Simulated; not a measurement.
# What PBE and HSE06 cost for CaGa35N35

The system is a supercell of composition CaGa35N35 with a charge of +2 per cell. A run at the HSE06 level (71 atoms, 1×1×1 shifted k mesh) finished in 24 s, on one NVIDIA H100 GPU and 4 threads of an AMD EPYC 7R13 (Zen 3), building on an earlier run. Every run below took under a minute.

Cell: 71 atoms, edges of 9.656, 9.656 and 10.487 Å, angles of 90°, 90° and 120°, 11.93 Å³ per atom. Single points with forces, run with an electronic-structure code. Settings: no spin polarisation. Each one ran with one NVIDIA H100 GPU and 4 threads of an AMD EPYC 7R13 (Zen 3).
- PBE (plane waves to 420 eV with PAW (an earlier set); 2×2×2 shifted mesh; started from an earlier run; also populations and analysis of states): 17 s; gap 1.41 eV, largest force 0.105 eV/Å
- r²SCAN (plane waves to 500 eV with PAW (an earlier set); 2×2×2 shifted mesh): 7.2 s; gap 1.64 eV, largest force 0.317 eV/Å
- HSE06 (plane waves to 420 eV with PAW (an earlier set); 1×1×1 shifted mesh; started from an earlier run; also populations and analysis of states): 24 s; gap 2.51 eV, largest force 0.390 eV/Å

No ratio to PBE is drawn for r²SCAN or HSE06, since the runs differ in settings.

Times are wall-clock times, each measured once on a shared host, where other jobs can slow it. Other jobs may have used the GPU too. The program was a development build of December 2026, and later builds may differ in speed. Gaps lie between the cell's highest filled and lowest empty level on the k mesh. The 1×1×1 mesh is coarse, and a denser one would cost more. The results hold for the settings shown, and need not be converged.
